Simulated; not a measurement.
# BeAl3: results and run times by method

The system is a crystal of composition BeAl3. A relaxation of cell and atoms at the r²SCAN level (8 atoms, 6×6×2 k mesh) needed 35 s, on 1 thread of a virtual AMD Turin (Zen 5).

Starting cell: 8 atoms, space group P6_3/mmc, edges of 4.357, 4.357 and 7.612 Å, angles of 90°, 90° and 120°, 15.65 Å³ per atom. Relaxations of cell and atoms, run with an electronic-structure code. Settings: a 6×6×2 k mesh; no spin polarisation.
- PBE (plane waves to 420 eV with PAW): 28 s on 1 thread of an Intel Xeon Platinum 8259CL (Cascade Lake); relaxed volume 15.45 Å³/atom, no gap
- r²SCAN (plane waves to 500 eV with PAW): 35 s on 1 thread of a virtual AMD Turin (Zen 5); relaxed volume 15.01 Å³/atom, no gap

No ratio is drawn from the two times, since the runs differ in hardware and settings.

The r²SCAN run was launched with `dft run input.yaml --threads 1 --pin off --max-ram 3072MiB --backend cpu --events-out ev --progress --plain --runs-dir out`.

Each time is the wall time of a single run on a host shared with other jobs, which makes it rough. The times of the program are those of a development build of December 2026. Results belong to these settings; their convergence is not shown here.
